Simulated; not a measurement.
# The cost of calculations on Zr3O4

Zr3O4 has 7 atoms, and is taken here with a charge of +1 and with spin multiplicity 2. A run at the RPA@PBE/def2-TZVP level (244 basis functions) needed 19 s, on 4 threads of an Arm Neoverse V1, building on an earlier run.

Neighbour distances: Zr–Zr 2.69 to 3.01 Å, Zr–O 1.96 Å. Single points, computed with an electronic-structure code. Settings: unrestricted; no search from other starts. Each one ran with 4 threads of an Arm Neoverse V1.

| Method | Basis | Energy (hartree) | Correlation energy (hartree) | Wall time | Notes |
| --- | --- | --- | --- | --- | --- |
| BLYP-D4 | def2-TZVP (244 functions) | −442.27320 | – | 12 s | core potential; started from an earlier run |
| PBE-D4 | def2-TZVP (244 functions) | −442.11587 | – | 9.0 s | core potential; started from an earlier run; also forces |
| r²SCAN-D4 | def2-TZVP (244 functions) | −442.29205 | – | 22 s | core potential; started from an earlier run |
| HF | STO-3G (101 functions) | −10805.51542 | – | 13 s |  |
| LC-ωPBE | def2-TZVP (244 functions) | −442.15661 | – | 27 s | core potential; started from an earlier run |
| PBE0-D4 | def2-TZVP (244 functions) | −441.99437 | – | 20 s | core potential; started from an earlier run |
| B2PLYP | def2-TZVP (244 functions) | −441.88247 | – | 30 s | 4 frozen orbitals; core potential; started from an earlier run |
| MP2 | def2-TZVP (244 functions) | −441.16891 | −1.86993 | 16 s | 4 frozen orbitals; core potential; started from an earlier run |
| RPA@PBE | def2-TZVP (244 functions) | −441.84897 | −2.70143 | 19 s | 4 frozen orbitals; core potential; started from an earlier run |

No ratio to PBE-D4/def2-TZVP is drawn for the higher levels, since the runs differ in settings. ⟨S²⟩ of the unrestricted determinant reaches 1.11, against 0.75 for a pure spin state.

The RPA@PBE/def2-TZVP run was launched with `dft run in.yaml --threads 4 --pin off --events-out ev --progress --plain --max-ram 4787MiB`.

Times are wall-clock times, each measured once on a shared host, where other jobs can slow it. The times of the program are those of a development build of December 2026. The results hold for the settings shown, and need not be converged.
